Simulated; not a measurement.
# The cost of calculations on C7H7O

C7H7O (SMILES C=Cc1cccc[o+]1) has 15 atoms, and is taken here with a charge of +1 and with spin multiplicity 3, which need not be its ground state. A run at the CCSD(T)/def2-SVP level (147 basis functions) finished in 5.0 min, on 4 threads of an Arm Neoverse N1. Every run below took under ten minutes.

Neighbour distances: C–O 1.32 to 1.38 Å, C–C 1.38 to 1.44 Å, C–H 1.09 Å. Single points, run with an electronic-structure code. Settings: unrestricted. Each run used 4 threads of an Arm Neoverse N1.
- MP2 (def2-TZVPP, 346 functions; 8 frozen orbitals): 58 s; energy −345.07107 hartree, correlation energy −1.26311 hartree
- CCSD(T) (def2-SVP, 147 functions; 8 frozen orbitals): 5.0 min; energy −344.56243 hartree, correlation energy −1.14238 hartree

No cost ratio is given, since the runs differ in settings.

The CCSD(T)/def2-SVP run was launched with `dft run input.yaml --threads 4 --pin off --max-ram 7830MiB --events-out events.jsonl --progress --plain --runs-dir runs`.

Each time is the wall time of a single run on a shared host, where other jobs can slow it. The program was a development build of December 2026, and later builds may differ in speed. Unless noted, its times include a search for a lower state from other starts. Results belong to these settings; their convergence is not shown here.
